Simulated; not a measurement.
What PBE and PBE0 cost for Sr5S6

Sr5S6 has 11 atoms, and is taken here as neutral and with spin multiplicity 1. A run at the PBE0-D4/def2-TZVPD level (441 basis functions) finished in 2.7 min, on 4 threads of an AMD EPYC.

Neighbour distances: Sr–Sr 3.79 to 4.31 Å, Sr–S 2.73 to 2.98 Å. Single points, computed with an electronic-structure code. Settings: no search from other starts; core potential. Each run used 4 threads of an AMD EPYC.

Method   Basis                       Energy (hartree)  HOMO–LUMO gap (eV)  Dipole (D)  Wall time  Notes
PBE-D4   def2-TZVPD (441 functions)  −2542.46470       –                   –           74 s       started from an earlier run
HF       def2-SVP (223 functions)    −2536.82433       –                   10.65       35 s       also forces
PBE0-D4  def2-TZVPD (441 functions)  −2542.60513       0.92                –           2.7 min

No ratio to PBE-D4/def2-TZVPD is drawn for PBE0-D4/def2-TZVPD, since the runs differ in settings.

The PBE0-D4/def2-TZVPD run was launched with:
    dft run in.yaml --threads 4 --pin off --events-out ev --progress --plain --max-ram 6963MiB

Times are wall-clock times, each measured once on a shared host, where other jobs can slow it. The times of the program are those of a development build of December 2026. Results belong to these settings; their convergence is not shown here.
